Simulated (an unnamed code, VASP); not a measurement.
# The cost of calculations on Tl2S

The system is a crystal of composition Tl2S. A relaxation of cell and atoms at the r²SCAN+rVV10 level (6 atoms, 6×6×4 k mesh) finished in 2.1 min in the unnamed code, on 2 threads of an AMD EPYC 7R13 (Zen 3).

Starting cell: 6 atoms, space group Cmc2_1, edges of 5.037, 5.037 and 6.905 Å, angles of 90°, 90° and 113.2°, 26.84 Å³ per atom. Relaxation of cell and atoms, run with the unnamed code. Settings: plane waves to 500 eV with PAW; a 6×6×4 k mesh; no spin polarisation. r²SCAN+rVV10 took 2.1 min on 2 threads of an AMD EPYC 7R13 (Zen 3). Result: relaxed volume 27.43 Å³/atom, gap 0.15 eV.

The cell is the same as at the start above. Single point with forces and stress, computed with VASP 6.6.1. Settings: plane waves to 500 eV with PAW (S, Tl_d); a 6×6×4 k mesh; no spin polarisation; PBEsol. Result: no gap, pressure −0.1 GPa, largest force 0.008 eV/Å.

The r²SCAN+rVV10 run was launched with `dft run input.yaml --threads 2 --pin off --max-ram 29491MiB --backend cpu --events-out ev --progress --plain --runs-dir out`.

Each time is the wall time of a single run on a shared host, where other jobs can slow it. The unnamed code was a development build of December 2026, and later builds may differ in speed. Gaps are read on the k mesh, which can miss the band edges. Results belong to these settings; their convergence is not shown here.
